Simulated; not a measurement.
How long does r²SCAN take for ZrPd2Se5?

The system is a crystal of composition ZrPd2Se5. A run at the r²SCAN level (8 atoms, 12×12×2 k mesh) took 32 s, on 1 thread of an Intel Xeon 6975P-C (Granite Rapids). Every run below took under a minute.

Cell: 8 atoms, space group P-3m1, edges of 3.765, 3.765 and 15.749 Å, angles of 90°, 90° and 120°, 24.17 Å³ per atom. Single points with forces and stress, computed with an electronic-structure code. Settings: no spin polarisation. Each run used 1 thread of an Intel Xeon 6975P-C (Granite Rapids).

Method  Basis        k mesh   Gap (eV)  Pressure (GPa)  Largest force (eV/Å)  Wall time
PBE     PAW, 420 eV  6×6×2    none      0.0             0.031                 5.1 s
r²SCAN  PAW, 500 eV  12×12×2  none      −1.3            0.155                 32 s

No ratio is drawn from the two times, since the runs differ in settings.

The r²SCAN run was launched with:
    dft run input.yaml --threads 1 --pin off --max-ram 2560MiB --backend cpu --events-out ev --progress --plain --runs-dir out

Each time is the wall time of a single run on a host shared with other jobs, which makes it rough. The program was a development build of December 2026, and later builds may differ in speed. The results hold for the settings shown, and need not be converged.
